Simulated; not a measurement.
# Si2OClF2: results and run times by method

Si2OClF2 (SMILES O=[Si](Cl)[Si](F)F) has 6 atoms, and is taken here as neutral and with spin multiplicity 2. A run at the r²SCAN-D4/def2-SVP level (96 basis functions) needed 2.5 s, on 2 threads of an Intel Xeon Platinum 8488C (Sapphire Rapids). Every run below took under ten seconds.

Neighbour distances: Si–Cl 2.00 Å, Si–Si 2.26 Å, Si–F 1.61 Å, Si–O 1.51 Å. Single points, computed with an electronic-structure code. Settings: unrestricted. Each one ran with 2 threads of an Intel Xeon Platinum 8488C (Sapphire Rapids).
- r²SCAN-D4 (def2-SVP, 96 functions; no search from other starts): 2.5 s; energy −1313.46961 hartree
- HF (STO-3G, 42 functions): 1.8 s; energy −1295.71961 hartree

No ratio is drawn from the two times, since the runs differ in settings. ⟨S²⟩ of the unrestricted determinant reaches 1.22, against 0.75 for a pure spin state.

The r²SCAN-D4/def2-SVP run was launched with `dft run input.yaml --threads 2 --pin off --max-ram 4350MiB --events-out events.jsonl --progress --plain --runs-dir runs`.

Times are wall-clock times, each measured once on a host shared with other jobs, which makes it rough. The times of the program are those of a development build of December 2026. Unless noted, its times include a search for a lower state from other starts. Results belong to these settings; their convergence is not shown here.
